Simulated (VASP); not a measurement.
How long does r²SCAN take for TiSi12N16?

The system is a supercell of composition TiSi12N16 with a charge of +1 per cell. A run at the r²SCAN level (29 atoms, 1×1×1 shifted k mesh) needed 41 min in VASP, with 1 MPI rank on an Intel Xeon.

Cell: 29 atoms, edges of 7.663, 7.663 and 5.852 Å, angles of 90°, 90° and 120°, 10.26 Å³ per atom. Single points with forces, stress and populations, run with VASP 6.6.1. Settings: spin-polarised; total moment held. Each one ran with 1 MPI rank on an Intel Xeon.

Method  Basis                       k mesh         Largest force (eV/Å)  Net moment (μB)  Wall time  Notes
PBE     PAW (N, Si, Ti_sv), 520 eV  1×1×1          0.759                 1.00             1.9 min    also fields on a grid
r²SCAN  PAW (N, Si, Ti_sv), 580 eV  1×1×1 shifted  0.412                 1.00             41 min     symmetry off

No ratio is drawn from the two times, since the runs differ in settings. The time of r²SCAN includes a first step with PBE, which took 1.8 min.

Each step of the r²SCAN run was launched with:
    mpirun -np 1 vasp_std > vasp.out

Each time is the wall time of a single run on a shared host, where other jobs can slow it. The 1×1×1 mesh is coarse, and a denser one would cost more. The results hold for the settings shown, and need not be converged.
